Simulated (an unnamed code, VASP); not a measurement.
# B4SbAs3 at 4 levels of theory: results, times and hardware

The system is a crystal of composition B4SbAs3. A run at the HSE06 level (8 atoms, 4×4×4 k mesh) took 35 s in the unnamed code, on 4 threads of an AMD EPYC 9R45 (Zen 5).

Cell: 8 atoms, space group P-43m, edges of 4.905 Å, angles of 90°, 14.76 Å³ per atom. Single points with forces, stress and bands on a path, computed with the unnamed code. Settings: no spin polarisation. Each one ran with 4 threads of an AMD EPYC 9R45 (Zen 5).

| Method | Basis | k mesh | Gap (eV) | Pressure (GPa) | Largest force (eV/Å) | Wall time |
| --- | --- | --- | --- | --- | --- | --- |
| PBE | PAW, 420 eV | 6×6×6 | 1.01 | 1.9 | 0.034 | 2.1 s |
| r²SCAN | PAW, 500 eV | 6×6×6 | 1.17 | 0.0 | 0.000 | 2.4 s |
| HSE06 | PAW, 420 eV | 4×4×4 | 1.62 | −1.3 | 0.008 | 35 s |
| PBE0 | PAW, 420 eV | 4×4×4 | 2.28 | −1.4 | 0.011 | 36 s |

No ratio to PBE is drawn for r²SCAN, HSE06 or PBE0, since the runs differ in settings.

Starting cell: 8 atoms, space group P-43m, edges of 4.929 Å, angles of 90°, 14.97 Å³ per atom. Relaxation of cell and atoms, computed with VASP 6.6.1. Settings: plane waves to 550 eV with PAW (As, B, Sb); a 6×6×6 k mesh; no spin polarisation. r²SCAN result: relaxed volume 14.79 Å³/atom, gap 1.17 eV.

r²SCAN includes a first relaxation with PBE.

The HSE06 run was launched with `dft run input.yaml --threads 4 --pin off --max-ram 6451MiB --backend cpu --events-out ev --progress --plain --runs-dir out`.

Times are wall-clock times, each measured once on a shared host, where other jobs can slow it. The unnamed code was a development build of December 2026, and later builds may differ in speed. Gaps are read on the k mesh, which can miss the band edges. The results hold for the settings shown, and need not be converged.
